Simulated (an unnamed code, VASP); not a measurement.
# The cost of calculations on SnTeS4

The system is a crystal of composition SnTeS4. A run at the HSE06 level (6 atoms, 6×6×2 k mesh) took 35 min in the unnamed code, on 1 thread of an Intel Xeon at 2.7 GHz.

Cell: 6 atoms, space group P-3m1, edges of 3.763, 3.763 and 13.778 Å, angles of 90°, 90° and 120°, 28.16 Å³ per atom. Single points, run with the unnamed code. Settings: no spin polarisation. Each one ran with 1 thread of an Intel Xeon at 2.7 GHz.

| Method | Basis | k mesh | Gap (eV) | Pressure (GPa) | Largest force (eV/Å) | Wall time | Notes |
| --- | --- | --- | --- | --- | --- | --- | --- |
| PBE | PAW, 420 eV | 12×12×2 | 0.64 | – | – | 49 s | started from an earlier run; also bands on a path |
| r²SCAN | PAW, 500 eV | 12×12×2 | 0.79 | −1.5 | 0.248 | 26 s | also forces and stress |
| HSE06 | PAW, 420 eV | 6×6×2 | 1.19 | −2.5 | 0.470 | 35 min | also forces, stress, bands on a path, DOS, populations and fields on a grid |

No ratio to PBE is drawn for r²SCAN or HSE06, since the runs differ in settings.

Another cell: 6 atoms, space group P-3m1, edges of 3.761, 3.761 and 13.576 Å, angles of 90°, 90° and 120°, 27.72 Å³ per atom. Single points with forces and stress, run with VASP 6.6.1. Settings: plane waves to 520 eV with PAW (S, Sn_d, Te); no spin polarisation.

| Method | k mesh | Gap (eV) | Pressure (GPa) | Largest force (eV/Å) | Notes |
| --- | --- | --- | --- | --- | --- |
| PBE | 6×6×2 | 0.65 | 0.0 | 0.011 | also fields on a grid |
| r²SCAN | 8×8×2 | 0.79 | −1.5 | 0.239 |  |
| HSE06 | 6×6×2 | 1.27 | −2.9 | 0.478 | PRECFOCK = Fast |

From PBE to HSE06 the gap goes from 0.65 to 1.27 eV.

The HSE06 (unnamed code) run was launched with `dft run input.yaml --threads 1 --pin off --max-ram 2560MiB --backend cpu --events-out ev --progress --plain --runs-dir out`.

Each time is the wall time of a single run on a shared host, where other jobs can slow it. The unnamed code was a development build of December 2026, and later builds may differ in speed. Gaps are read on the k mesh, which can miss the band edges. Results belong to these settings; their convergence is not shown here.
